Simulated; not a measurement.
# The cost of calculations on CH9N4Nb

CH9N4Nb has 15 atoms, and is taken here as neutral and with spin multiplicity 1. A run at the r²SCAN-D4/def2-SVP level (146 basis functions) took 5.1 s, on 2 threads of an Arm Neoverse V1. Every run below took under ten seconds.

Neighbour distances include: Nb–N 1.84 to 2.01 Å, Nb–C 2.01 Å, N–N 1.41 Å, N–H 1.02 to 1.05 Å. Single points, computed with an electronic-structure code. Each one ran with 2 threads of an Arm Neoverse V1.
- r²SCAN-D4 (def2-SVP, 146 functions; no search from other starts; core potential): 5.1 s; energy −319.14843 hartree, HOMO–LUMO gap 2.56 eV
- HF (STO-3G, 61 functions): 0.83 s; energy −3973.50213 hartree

No cost ratio is given, since the runs differ in settings.

The r²SCAN-D4/def2-SVP run was launched with `dft run input.yaml --threads 2 --pin off --max-ram 6090MiB --events-out events.jsonl --progress --plain --runs-dir runs`.

Times are wall-clock times, each measured once on a shared host, where other jobs can slow it. The times of the program are those of a development build of December 2026. Unless noted, its times include a search for a lower state from other starts. Results belong to these settings; their convergence is not shown here.
